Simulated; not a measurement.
# Timings for K16Ta16O49: PBE, HSE06 and more

The system is a supercell of composition K16Ta16O49. A run at the HSE06 level (81 atoms, 1×1×1 k mesh) finished in 2.3 min, on 8 threads of an Arm Neoverse V1. Every run below took under five minutes.

Cell: 81 atoms, edges of 11.379 Å, angles of 60°, 12.86 Å³ per atom. Single points with forces, run with an electronic-structure code. Settings: no spin polarisation. Each run used 8 threads of an Arm Neoverse V1.
- PBE (plane waves to 420 eV with PAW (an earlier set); 1×1×1 shifted mesh): 16 s; gap 2.80 eV, largest force 0.269 eV/Å
- r²SCAN (plane waves to 500 eV with PAW (an earlier set); 1×1×1 mesh): 17 s; gap 3.05 eV, largest force 0.409 eV/Å
- HSE06 (plane waves to 420 eV with PAW (an earlier set); 1×1×1 mesh): 2.3 min; gap 4.06 eV, largest force 1.100 eV/Å

No ratio to PBE is drawn for r²SCAN or HSE06, since the runs differ in settings.

The HSE06 run was launched with `dft run input.yaml --threads 8 --pin off --max-ram 19783MiB --backend cpu --events-out ev --progress --plain --runs-dir out`.

Times are wall-clock times, each measured once on a host shared with other jobs, which makes it rough. The times of the program are those of a development build of December 2026. Gaps lie between the cell's highest filled and lowest empty level on the k mesh. Results belong to these settings; their convergence is not shown here.
